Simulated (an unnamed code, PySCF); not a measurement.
# What r²SCAN and CCSD(T) cost for C4H6F3P

C4H6F3P (SMILES FC(F)(F)P1CCC1) has 14 atoms, and is taken here as neutral and with spin multiplicity 1. A run at the CCSD(T)/def2-SVP level (146 basis functions) finished in 45 s in the unnamed code, on 4 threads of an Arm Neoverse V1.

Neighbour distances: C–P 1.90 Å, C–F 1.35 to 1.36 Å, C–C 1.55 Å, C–H 1.11 Å. Single points, run with the unnamed code. Each one ran with 4 threads of an Arm Neoverse V1.

| Method | Basis | Energy (hartree) | Correlation energy (hartree) | Wall time | Notes |
| --- | --- | --- | --- | --- | --- |
| MP2 | def2-TZVPP (343 functions) | −795.75492 | −1.56084 | 11 s | 12 frozen orbitals |
| CCSD(T) | def2-SVP (146 functions) | −794.83451 | −1.30803 | 45 s | 12 frozen orbitals |

No ratio is drawn from the two times, since the runs differ in settings.

Another geometry was used too. Neighbour distances: C–P 1.88 to 1.89 Å, C–F 1.34 Å, C–C 1.54 Å, C–H 1.10 Å. NMR calculation, computed with PySCF 2.14.0 (with in-house routines). Settings: pcSseg-1 (173 functions); density fitting; B3LYP. Result: mean C shielding 125.4 ppm, mean H shielding 29.00 ppm, HOMO–LUMO gap 6.88 eV.

Another geometry was used too. Neighbour distances: C–P 1.87 to 1.90 Å, C–F 1.34 Å, C–C 1.54 Å, C–H 1.09 Å. Single point, computed with the unnamed code. Settings: def2-SVP (146 functions); no search from other starts. r²SCAN-D4 took 2.2 s on 4 threads of an Arm Neoverse V1. Result: energy −796.20659 hartree.

The CCSD(T)/def2-SVP run was launched with `dft run input.yaml --threads 4 --pin off --max-ram 7830MiB --events-out events.jsonl --progress --plain --runs-dir runs`.

Times are wall-clock times, each measured once on a shared host, where other jobs can slow it. The times of the unnamed code are those of a development build of December 2026. Unless noted, its times include a search for a lower state from other starts. Results belong to these settings; their convergence is not shown here.
